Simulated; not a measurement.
# What PBE and CCSD(T) cost for C2H6CuN2O2

C2H6CuN2O2 has 13 atoms, and is taken here as neutral and with spin multiplicity 2. A run at the CCSD(T)/def2-SVP level (145 basis functions) took 4.8 min, on 4 threads of an Arm Neoverse V1, building on an earlier run.

Neighbour distances include: Cu–O 1.82 Å, Cu–N 1.95 Å, C–N 1.31 Å, C–C 1.44 Å. Single points, run with an electronic-structure code. Settings: unrestricted; no search from other starts; started from an earlier run. Each run used 4 threads of an Arm Neoverse V1.

| Method | Basis | Energy (hartree) | Correlation energy (hartree) | Dipole (D) | Wall time | Notes |
| --- | --- | --- | --- | --- | --- | --- |
| BLYP-D4 | def2-TZVP (267 functions) | −1980.47479 | – | – | 9.0 s |  |
| PBE-D4 | def2-TZVP (267 functions) | −1979.82157 | – | – | 9.0 s |  |
| r²SCAN-D4 | def2-TZVP (267 functions) | −1980.25195 | – | – | 20 s |  |
| B3LYP-D4 | def2-TZVP (267 functions) | −1980.48319 | – | 6.25 | 20 s | also forces |
| PBE0-D4 | def2-TZVP (267 functions) | −1979.78996 | – | – | 20 s |  |
| r²SCANh-D4 | def2-TZVP (267 functions) | −1980.19602 | – | – | 29 s |  |
| MP2 | def2-TZVP (267 functions) | −1978.43125 | −1.52935 | – | 22 s | 15 frozen orbitals |
| RPA@PBE | def2-TZVP (267 functions) | −1979.17410 | −2.50435 | – | 22 s | 15 frozen orbitals |
| CCSD(T) | def2-SVP (145 functions) | −1977.57328 | −1.31247 | – | 4.8 min | 15 frozen orbitals |

No ratio to PBE-D4/def2-TZVP is drawn for the higher levels, because of different settings or a start from an earlier run. ⟨S²⟩ of the unrestricted determinant reaches 1.40, against 0.75 for a pure spin state. The T1 diagnostic reaches 0.058, so coupled cluster is less dependable here than usual.

The CCSD(T)/def2-SVP run was launched with `dft run in.yaml --threads 4 --pin off --events-out ev --progress --plain --max-ram 4787MiB`.

Each time is the wall time of a single run on a host shared with other jobs, which makes it rough. The program was a development build of December 2026, and later builds may differ in speed. The results hold for the settings shown, and need not be converged.
